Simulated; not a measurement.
The cost of calculations on Si3H6

Si3H6 has 9 atoms, and is taken here as neutral and with spin multiplicity 1. A run at the CCSD(T)/def2-TZVPP level (210 basis functions) took 45 s, on 2 threads of an Arm Neoverse V1.

Neighbour distances: Si–Si 2.20 to 2.38 Å, Si–H 1.49 to 1.57 Å. The geometry comes from a search for a transition state. Single points, run with an electronic-structure code. Each one ran with 2 threads of an Arm Neoverse V1.

Method     Basis                       Energy (hartree)  Correlation energy (hartree)  HOMO–LUMO gap (eV)  Wall time  Notes
LDA        def2-TZVPP (210 functions)  −868.49904        –                             –                   1.5 s
PBE-D4     def2-TZVPP (210 functions)  −871.58004        –                             –                   2.6 s
B97M-V     def2-TZVPP (210 functions)  −871.81091        –                             –                   11 s
r²SCAN-D4  def2-TZVPP (210 functions)  −871.94442        –                             –                   4.9 s
HF         STO-3G (33 functions)       −860.15731        –                             –                   0.15 s
B3LYP-D4   def2-TZVPP (210 functions)  −872.10667        –                             –                   3.3 s
PBE0-D4    def2-TZVPP (210 functions)  −871.66309        –                             4.34                3.6 s
ωB97M-V    def2-TZVPP (210 functions)  −871.94009        –                             –                   11 s
PBE-QIDH   def2-TZVPP (210 functions)  −871.39130        –                             –                   6.5 s      15 frozen orbitals
MP2        def2-QZVPP (390 functions)  −870.65039        −0.40792                      –                   21 s       15 frozen orbitals
RPA@PBE    def2-TZVPP (210 functions)  −870.92244        −0.75595                      –                   4.9 s      15 frozen orbitals
CCSD(T)    def2-TZVPP (210 functions)  −870.67381        −0.45740                      –                   45 s       15 frozen orbitals

At the same numerical settings on the same kind of machine, PBE-QIDH/def2-TZVPP took about 2.5 times as long as PBE-D4/def2-TZVPP, RPA@PBE/def2-TZVPP about 1.9 times and CCSD(T)/def2-TZVPP about 17 times. No ratio to PBE-D4/def2-TZVPP is drawn for MP2/def2-QZVPP, since the runs differ in settings.

The CCSD(T)/def2-TZVPP run was launched with:
    dft run in.yaml --threads 2 --pin off --events-out ev --progress --plain --max-ram 4352MiB

Times are wall-clock times, each measured once on a shared host, where other jobs can slow it. The program was a development build of December 2026, and later builds may differ in speed. Unless noted, its times include a search for a lower state from other starts. Results belong to these settings; their convergence is not shown here.
